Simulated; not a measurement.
# C6H5Cl: results and run times by method

C6H5Cl (SMILES ClC1=CC2C3C1C23) has 12 atoms, and is taken here as neutral and with spin multiplicity 1. A run at the r²SCAN-D4/def2-SVP level (127 basis functions) needed 2.7 s, on 2 threads of an Intel Xeon at 2.7 GHz. Every run below took under ten seconds.

Neighbour distances: C–Cl 1.70 Å, C–C 1.33 to 1.52 Å, C–H 1.07 to 1.08 Å. Single points, run with an electronic-structure code. Each one ran with 2 threads of an Intel Xeon at 2.7 GHz.

| Method | Basis | Energy (hartree) | Wall time | Notes |
| --- | --- | --- | --- | --- |
| r²SCAN-D4 | def2-SVP (127 functions) | −691.25048 | 2.7 s | no search from other starts |
| HF | STO-3G (44 functions) | −681.78384 | 0.41 s |  |

No cost ratio is given, since the runs differ in settings.

The r²SCAN-D4/def2-SVP run was launched with `dft run input.yaml --threads 2 --pin off --max-ram 4350MiB --events-out events.jsonl --progress --plain --runs-dir runs`.

Each time is the wall time of a single run on a shared host, where other jobs can slow it. The times of the program are those of a development build of December 2026. Unless noted, its times include a search for a lower state from other starts. Results belong to these settings; their convergence is not shown here.
